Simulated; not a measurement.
# Timings for C3H2MgO: HF and r²SCAN

C3H2MgO has 7 atoms, and is taken here as neutral and with spin multiplicity 1. A run at the r²SCAN-D4/def2-SVP level (84 basis functions) took 1.7 s, on 1 thread of an Intel Xeon Platinum 8488C (Sapphire Rapids). Every run below took under ten seconds.

Neighbour distances include: Mg–O 1.87 Å, Mg–C 2.09 to 2.34 Å, C–O 1.33 Å, C–C 1.30 to 1.53 Å. Single points, run with an electronic-structure code. Each one ran with 1 thread of an Intel Xeon Platinum 8488C (Sapphire Rapids).

| Method | Basis | Energy (hartree) | Wall time | Notes |
| --- | --- | --- | --- | --- |
| r²SCAN-D4 | def2-SVP (84 functions) | −390.34478 | 1.7 s | no search from other starts |
| HF | STO-3G (31 functions) | −384.12519 | 0.18 s |  |

No ratio is drawn from the two times, since the runs differ in settings.

The r²SCAN-D4/def2-SVP run was launched with `dft run input.yaml --threads 1 --pin off --max-ram 2610MiB --events-out events.jsonl --progress --plain --runs-dir runs`.

Each time is the wall time of a single run on a host shared with other jobs, which makes it rough. The times of the program are those of a development build of December 2026. Unless noted, its times include a search for a lower state from other starts. The results hold for the settings shown, and need not be converged.
